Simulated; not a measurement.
# La2CdSe4: results and run times by method

The system is a crystal of composition La2CdSe4. A run at the r²SCAN level (7 atoms, 8×8×4 k mesh) needed 2.8 min, on 1 thread of an Intel Xeon Platinum 8259CL (Cascade Lake). Every run below took under five minutes.

Starting cell: 7 atoms, space group C2/m, edges of 4.926, 4.926 and 8.492 Å, angles of 106.2°, 106.2° and 90°, 27.05 Å³ per atom. Relaxation of cell and atoms, run with an electronic-structure code. Settings: plane waves to 420 eV with PAW; a 3×3×2 k mesh; no spin polarisation. PBE took 88 s on 1 thread of an Intel Xeon Platinum 8259CL (Cascade Lake). Result: relaxed volume 30.49 Å³/atom, gap 0.81 eV.

Another cell: 7 atoms, space group C2/m, edges of 7.820, 7.820 and 7.667 Å, angles of 118.7°, 118.7° and 32.3°, 30.98 Å³ per atom. Single point with forces and stress, run with an electronic-structure code. Settings: plane waves to 500 eV with PAW; an 8×8×4 k mesh; no spin polarisation. r²SCAN took 2.8 min on 1 thread of an Intel Xeon Platinum 8259CL (Cascade Lake). Result: gap 1.95 eV, pressure −0.5 GPa, largest force 0.080 eV/Å.

The r²SCAN run was launched with `dft run input.yaml --threads 1 --pin off --max-ram 2560MiB --backend cpu --events-out ev --progress --plain --runs-dir out`.

Times are wall-clock times, each measured once on a host shared with other jobs, which makes it rough. The program was a development build of December 2026, and later builds may differ in speed. Gaps are read on the k mesh, which can miss the band edges. The results hold for the settings shown, and need not be converged.
